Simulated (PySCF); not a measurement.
# The cost of calculations on C2H6OSeSi

C2H6OSeSi (SMILES C[Se][SiH2]C=O) has 11 atoms, and is taken here as neutral and with spin multiplicity 1. An NMR calculation at the B3LYP/pcSseg-2 level (298 basis functions) needed 50 s in PySCF, on 1 thread of an Arm Neoverse V1. Every run below took under a minute.

Neighbour distances include: Si–Se 2.27 Å, C–Se 1.96 Å, Si–C 1.94 Å, C–O 1.20 Å. NMR calculations, run with PySCF 2.14.0 (with in-house routines). Settings: pcSseg-2 (298 functions); density fitting. Each run used 1 thread of an Arm Neoverse V1.

| Method | Mean C shielding (ppm) | Mean H shielding (ppm) | HOMO–LUMO gap (eV) | Wall time |
| --- | --- | --- | --- | --- |
| KT3 | 62.7 | 26.81 | 2.98 | 57 s |
| PBE | 50.5 | 26.48 | 2.80 | 56 s |
| B3LYP | 50.7 | 26.83 | 4.61 | 50 s |
| PBE0 | 55.9 | 26.68 | 5.08 | 50 s |
| WP04 | 43.3 | 27.36 | 3.98 | 50 s |

On like hardware and at like settings, PBE0 took about 0.90 times as long as PBE. A ratio under one can come from fewer iterations or a quieter host.

Each time is the wall time of a single run on a host shared with other jobs, which makes it rough. The results hold for the settings shown, and need not be converged.
